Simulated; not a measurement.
AlSiH3 at 13 levels of theory: results, times and hardware

AlSiH3 has 5 atoms, and is taken here with a charge of +1 and with spin multiplicity 4, which need not be its ground state. A run at the full CI/STO-3G level (21 basis functions) took 0.76 s, on 1 thread of an Arm Neoverse V2. Every run below took under a minute.

Neighbour distances: Al–Si 2.38 Å, Si–H 1.49 Å, Al–H 1.60 Å. Single points, computed with an electronic-structure code. Each run used 1 thread of an Arm Neoverse V2.

Method     Basis                   Energy (hartree)  Correlation energy (hartree)  Wall time  Notes
LDA        cc-pVDZ (51 functions)  −531.00206        –                             0.90 s     unrestricted
PBE        cc-pVDZ (51 functions)  −532.96825        –                             1.8 s      unrestricted
r²SCAN     cc-pVDZ (51 functions)  −533.20435        –                             4.6 s      unrestricted; also forces
HF         cc-pVDZ (51 functions)  −532.17811        –                             0.60 s     unrestricted
B3LYP      cc-pVDZ (51 functions)  −533.29679        –                             1.8 s      unrestricted
CAM-B3LYP  cc-pVDZ (51 functions)  −533.24948        –                             1.9 s      unrestricted
PBE0       cc-pVDZ (51 functions)  −533.01873        –                             1.9 s      unrestricted; also forces
B2PLYP     cc-pVDZ (51 functions)  −533.00049        –                             1.6 s      10 frozen orbitals; unrestricted
MP2        cc-pVDZ (51 functions)  −532.29109        −0.11297                      0.45 s     10 frozen orbitals; unrestricted
RPA@PBE    cc-pVDZ (51 functions)  −532.44150        −0.28938                      2.8 s      10 frozen orbitals; unrestricted
CCSD(T)    cc-pVDZ (51 functions)  −532.33421        −0.15610                      4.6 s      10 frozen orbitals; unrestricted; also forces
CCSDT(Q)   cc-pVDZ (51 functions)  −532.33599        −0.15787                      19 s       10 frozen orbitals; unrestricted
full CI    STO-3G (21 functions)   −526.07908        –                             0.76 s     10 frozen orbitals; restricted open-shell; also forces

No ratio to PBE/cc-pVDZ is drawn for the higher levels, because of different settings or searches for a lower state. CCSDT(Q)/cc-pVDZ lies 1.78 millihartree below CCSD(T)/cc-pVDZ.

The full CI/STO-3G run was launched with:
    dft run in.yaml --threads 1 --pin off --events-out ev --progress --plain --max-ram 2393MiB

Times are wall-clock times, each measured once on a host shared with other jobs, which makes it rough. The times of the program are those of a development build of December 2026. Unless noted, its times include a search for a lower state from other starts. Results belong to these settings; their convergence is not shown here.
